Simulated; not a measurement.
The cost of calculations on Si2H5O2F

Si2H5O2F (SMILES O[SiH2]O[SiH2]F) has 10 atoms, and is taken here as neutral and with spin multiplicity 1. A run at the CCSD(T)/def2-TZVPP level (247 basis functions) needed 2.5 min, on 4 threads of an Arm Neoverse V1.

Neighbour distances: Si–F 1.59 Å, Si–O 1.62 to 1.64 Å, Si–H 1.48 Å, O–H 0.96 Å. Single points, run with an electronic-structure code. Hardware for each run: 4 threads of an Arm Neoverse V1.

Method      Basis                       Energy (hartree)  Correlation energy (hartree)  HOMO–LUMO gap (eV)  Dipole (D)  Wall time  Notes
LDA         def2-TZVPP (247 functions)  −828.56707        –                             6.82                –           1.1 s
revPBE-D4   def2-TZVPP (247 functions)  −832.42613        –                             7.04                –           1.9 s
B97M-V      def2-TZVPP (247 functions)  −832.39785        –                             7.63                –           8.0 s
r²SCAN-D4   def2-TZVPP (247 functions)  −832.46439        –                             7.87                1.64        4.7 s      also forces
HSE06-D4    def2-TZVPP (247 functions)  −832.10346        –                             8.52                –           3.2 s
PBE0-D4     def2-TZVPP (247 functions)  −832.12793        –                             9.30                –           3.0 s
r²SCAN0-D4  def2-TZVPP (247 functions)  −832.42365        –                             9.88                –           5.0 s
B2PLYP      def2-TZVPP (247 functions)  −832.24643        –                             –                   –           4.9 s      13 frozen orbitals
MP2         def2-QZVPP (461 functions)  −831.39154        −1.04677                      –                   –           19 s       13 frozen orbitals
RPA@PBE     def2-TZVPP (247 functions)  −831.78351        −1.54198                      –                   –           4.8 s      13 frozen orbitals
CCSD(T)     def2-TZVPP (247 functions)  −831.33908        −1.02647                      –                   –           2.5 min    13 frozen orbitals

At the same numerical settings on the same kind of machine, B2PLYP/def2-TZVPP took about 4.3 times as long as LDA/def2-TZVPP, RPA@PBE/def2-TZVPP about 4.2 times and CCSD(T)/def2-TZVPP about 130 times. No ratio to LDA/def2-TZVPP is drawn for r²SCAN-D4/def2-TZVPP or MP2/def2-QZVPP, since the runs differ in settings.

Another geometry was used too. Neighbour distances: Si–F 1.60 Å, Si–O 1.62 to 1.64 Å, Si–H 1.48 Å, O–H 0.96 Å. Single points, run with an electronic-structure code.

Method   Basis                       Energy (hartree)  Correlation energy (hartree)  HOMO–LUMO gap (eV)  Dipole (D)  Wall time  Hardware                                            Notes
PBE-D4   def2-TZVPP (247 functions)  −832.06638        –                             6.93                0.43        2.8 s      2 threads, AMD EPYC 7R13 (Zen 3)                    also forces
MP2      def2-QZVPP (461 functions)  −831.39192        −1.04707                      –                   –           5.5 s      1 × NVIDIA H100 + 2 threads, AMD EPYC 7R13 (Zen 3)  13 frozen orbitals
CCSD(T)  def2-TZVPP (247 functions)  −831.33949        −1.02667                      –                   –           7.5 s      1 × NVIDIA H100 + 2 threads, AMD EPYC 7R13 (Zen 3)  13 frozen orbitals

No ratio to PBE-D4/def2-TZVPP is drawn for MP2/def2-QZVPP or CCSD(T)/def2-TZVPP, since the runs differ in hardware and settings.

Neighbour distances at the start: Si–F 1.61 Å, Si–O 1.60 to 1.64 Å, Si–H 1.45 to 1.46 Å, O–H 0.95 Å. Geometry optimisation, computed with an electronic-structure code. Settings: def2-TZVP (197 functions). PBE0-D4 took 57 s on one NVIDIA H100 GPU and 2 threads of an AMD EPYC 7R13 (Zen 3). Result: energy −832.12613 hartree, dipole 0.50 D.

The CCSD(T)/def2-TZVPP (CPU) run was launched with:
    dft run in.yaml --threads 4 --pin off --events-out ev --progress --plain --max-ram 10444MiB

Each time is the wall time of a single run on a host shared with other jobs, which makes it rough. Other jobs may have used the GPU too. The times of the program are those of a development build of December 2026. Unless noted, its times include a search for a lower state from other starts. The results hold for the settings shown, and need not be converged.
